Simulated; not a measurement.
# In32P32F at 2 levels of theory: results, times and hardware

The system is a supercell of composition In32P32F with a charge of −1 per cell. A run at the HSE06 level (65 atoms, 1×1×1 shifted k mesh) finished in 44 s, on one NVIDIA GB300 GPU and 8 threads of an Arm Neoverse V2. Every run below took under a minute.

Cell: 65 atoms, edges of 11.756 Å, angles of 90°, 25.00 Å³ per atom. Single point with forces, populations and analysis of states, computed with an electronic-structure code. Settings: plane waves to 420 eV with PAW; a 1×1×1 shifted k mesh; no spin polarisation; symmetry off. HSE06 took 44 s on one NVIDIA GB300 GPU and 8 threads of an Arm Neoverse V2. Result: gap 2.57 eV, largest force 0.057 eV/Å.

Starting cell: 65 atoms, edges of 11.756 Å, angles of 90°, 25.00 Å³ per atom. Its atoms' positions may differ from those above. Relaxation of the atoms, computed with an electronic-structure code. Further output: populations. Settings: plane waves to 420 eV with PAW; a 1×1×1 shifted k mesh; no spin polarisation; symmetry off. PBEsol took 6.7 s on one NVIDIA GB300 GPU and 8 threads of an Arm Neoverse V2. Result: gap 1.67 eV.

The HSE06 run was launched with `dft run in.yaml --threads 8 --pin off --max-ram 118750MiB --runs-dir r --events-out ev --progress --plain --backend cuda --devices 0,`.

Each time is the wall time of a single run on a shared host, where other jobs can slow it. Other jobs may have used the GPU too. The program was a development build of December 2026, and later builds may differ in speed. Gaps lie between the cell's highest filled and lowest empty level on the k mesh. Results belong to these settings; their convergence is not shown here.
